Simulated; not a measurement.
# NbNiS4 at 2 levels of theory: results, times and hardware

The system is a crystal of composition NbNiS4. A run at the r²SCAN level (6 atoms, 12×12×4 k mesh) needed 46 s, on 1 thread of an Arm Neoverse V1. Every run below took under five minutes.

Cell: 6 atoms, space group P-3m1, edges of 3.366, 3.366 and 12.682 Å, angles of 90°, 90° and 120°, 20.74 Å³ per atom. Single points with forces and stress, run with an electronic-structure code. Settings: a 12×12×4 k mesh; no spin polarisation. Hardware for each run: 1 thread of an Arm Neoverse V1.

| Method | Basis | Gap (eV) | Pressure (GPa) | Largest force (eV/Å) | Wall time | Notes |
| --- | --- | --- | --- | --- | --- | --- |
| PBE | PAW, 420 eV | none | 0.0 | 0.002 | 1.9 min | also bands on a path, DOS, Bader charges, populations and fields on a grid |
| r²SCAN | PAW, 500 eV | none | −1.2 | 0.177 | 46 s |  |

No cost ratio is given, since the runs differ in settings.

The r²SCAN run was launched with `dft run input.yaml --threads 1 --pin off --max-ram 2560MiB --backend cpu --events-out ev --progress --plain --runs-dir out`.

Each time is the wall time of a single run on a shared host, where other jobs can slow it. The program was a development build of December 2026, and later builds may differ in speed. Results belong to these settings; their convergence is not shown here.
